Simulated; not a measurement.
# Timings for C2HBeN: r²SCAN, CCSD(T) and more

C2HBeN (SMILES [Be][N][C][CH]) has 5 atoms, and is taken here as neutral and with spin multiplicity 3, which need not be its ground state. A run at the CCSD(T)/def2-TZVPP level (126 basis functions) needed 2.5 min, on 1 thread of an Intel Xeon at 2.5 GHz (Skylake/Cascade Lake). Every run below took under five minutes.

Neighbour distances: C–N 1.23 Å, C–C 1.24 Å, Be–N 1.52 Å, C–H 1.05 Å. Single points, run with an electronic-structure code. Settings: unrestricted. Each run used 1 thread of an Intel Xeon at 2.5 GHz (Skylake/Cascade Lake).

| Method | Basis | Energy (hartree) | Wall time | Notes |
| --- | --- | --- | --- | --- |
| r²SCAN-D4 | def2-SVP (56 functions) | −145.97631 | 49 s | no search from other starts |
| HF | STO-3G (21 functions) | −143.43172 | 4.5 s |  |

No ratio is drawn from the two times, since the runs differ in settings. ⟨S²⟩ of the unrestricted determinant reaches 2.24, against 2.00 for a pure spin state. A busy host probably lengthened the run of HF/STO-3G.

Another geometry was used too. Neighbour distances: C–N 1.22 Å, C–C 1.27 Å, Be–N 1.49 Å, C–H 1.07 Å. Single point, computed with an electronic-structure code. Settings: def2-TZVPP (126 functions); unrestricted. CCSD(T) (3 frozen orbitals) took 2.5 min on 1 thread of an Intel Xeon at 2.5 GHz (Skylake/Cascade Lake). Result: energy −145.91273 hartree, correlation energy −0.55749 hartree.

The CCSD(T)/def2-TZVPP run was launched with `dft run input.yaml --threads 1 --pin off --max-ram 2610MiB --events-out events.jsonl --progress --plain --runs-dir runs`.

Times are wall-clock times, each measured once on a host shared with other jobs, which makes it rough. The program was a development build of December 2026, and later builds may differ in speed. Unless noted, its times include a search for a lower state from other starts. Results belong to these settings; their convergence is not shown here.
